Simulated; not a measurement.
# CH8SSi: results and run times by method

CH8SSi has 11 atoms, and is taken here as neutral and with spin multiplicity 1. A geometry optimisation at the B3LYP/6-31G* level (69 basis functions) needed 55 s, on 1 thread of an Arm Neoverse V1. Every run below took under a minute.

Neighbour distances at the start: Si–S 2.16 Å, S–H 1.35 Å, Si–H 1.48 to 1.49 Å, C–H 1.09 to 1.10 Å. No bond of normal length joins SiH4S and CH4, which come within 2.27 Å. Geometry optimisation, computed with an electronic-structure code. Settings: 6-31G* (69 functions). B3LYP took 55 s on 1 thread of an Arm Neoverse V1. Result: energy −730.62238 hartree, dipole 1.54 D.

Neighbour distances at the start: Si–S 2.17 Å, S–H 1.36 Å, Si–H 1.50 to 1.51 Å, C–H 1.11 Å. No bond of normal length joins SiH4S and CH4, which come within 2.27 Å. Geometry optimisation, run with an electronic-structure code. Settings: def2-SVP (90 functions). PBE took 24 s on 2 threads of an Intel Xeon Platinum 8488C (Sapphire Rapids). Result: energy −729.96635 hartree, dipole 1.06 D.

The B3LYP/6-31G* run was launched with `dft run input.yaml --threads 1 --pin off --max-ram 2048MiB --backend cpu --events-out ev --progress --plain --runs-dir out`.

Times are wall-clock times, each measured once on a shared host, where other jobs can slow it. The program was a development build of December 2026, and later builds may differ in speed. Unless noted, its times include a search for a lower state from other starts. The results hold for the settings shown, and need not be converged.
